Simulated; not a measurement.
# The cost of calculations on InSiH4OCl3

InSiH4OCl3 has 10 atoms, and is taken here with a charge of −1 and with spin multiplicity 2. A run at the PBE0/def2-SVPD level (192 basis functions) finished in 9.6 s, on 2 threads of an Intel Xeon Platinum 8375C (Ice Lake). Every run below took under a minute.

Neighbour distances include: In–Cl 2.33 to 2.35 Å, In–O 2.27 Å, Si–O 1.72 Å, Si–H 1.48 to 1.49 Å. Single point, run with an electronic-structure code. Settings: def2-SVPD (192 functions); unrestricted; no search from other starts; core potential. PBE0 took 9.6 s on 2 threads of an Intel Xeon Platinum 8375C (Ice Lake). Result: energy −1936.87531 hartree.

Another geometry was used too. Neighbour distances include: In–Cl 2.31 to 2.33 Å, In–O 2.28 Å, Si–O 1.70 Å, Si–H 1.47 to 1.48 Å. Single point, computed with an electronic-structure code. Settings: x2c-TZVPPall (315 functions); unrestricted. B3LYP5 took 28 s on 4 threads of an Arm Neoverse V2. Result: energy −7633.53330 hartree.

The PBE0/def2-SVPD run was launched with `dft run input.yaml --threads 2 --pin off --max-ram 6090MiB --events-out events.jsonl --progress --plain --runs-dir runs`.

Each time is the wall time of a single run on a host shared with other jobs, which makes it rough. The program was a development build of December 2026, and later builds may differ in speed. Unless noted, its times include a search for a lower state from other starts. The results hold for the settings shown, and need not be converged.
